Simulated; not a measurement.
# C3H6O3S: results and run times by method

C3H6O3S (SMILES CS(=O)CC(=O)O) has 13 atoms, and is taken here as neutral and with spin multiplicity 3, which need not be its ground state. A run at the PBE0/def2-SVPD level (204 basis functions) took 15 s, on 4 threads of an Arm Neoverse V1. Every run below took under a minute.

Neighbour distances include: S–O 1.51 Å, C–S 1.84 to 1.89 Å, C–O 1.21 to 1.34 Å, C–C 1.51 Å. Single point, computed with an electronic-structure code. Settings: def2-SVPD (204 functions); unrestricted. PBE0 took 15 s on 4 threads of an Arm Neoverse V1. Result: energy −740.74161 hartree.

Another geometry was used too. Neighbour distances include: S–O 1.46 Å, C–S 1.84 to 1.89 Å, C–O 1.21 to 1.33 Å, C–C 1.49 Å. Single point, run with an electronic-structure code. Settings: def2-SVP (132 functions); unrestricted; no search from other starts. r²SCAN-D4 took 3.6 s on 4 threads of an Arm Neoverse V1. Result: energy −741.01708 hartree.

The PBE0/def2-SVPD run was launched with `dft run input.yaml --threads 4 --pin off --max-ram 7830MiB --events-out events.jsonl --progress --plain --runs-dir runs`.

Times are wall-clock times, each measured once on a host shared with other jobs, which makes it rough. The program was a development build of December 2026, and later builds may differ in speed. Unless noted, its times include a search for a lower state from other starts. The results hold for the settings shown, and need not be converged.
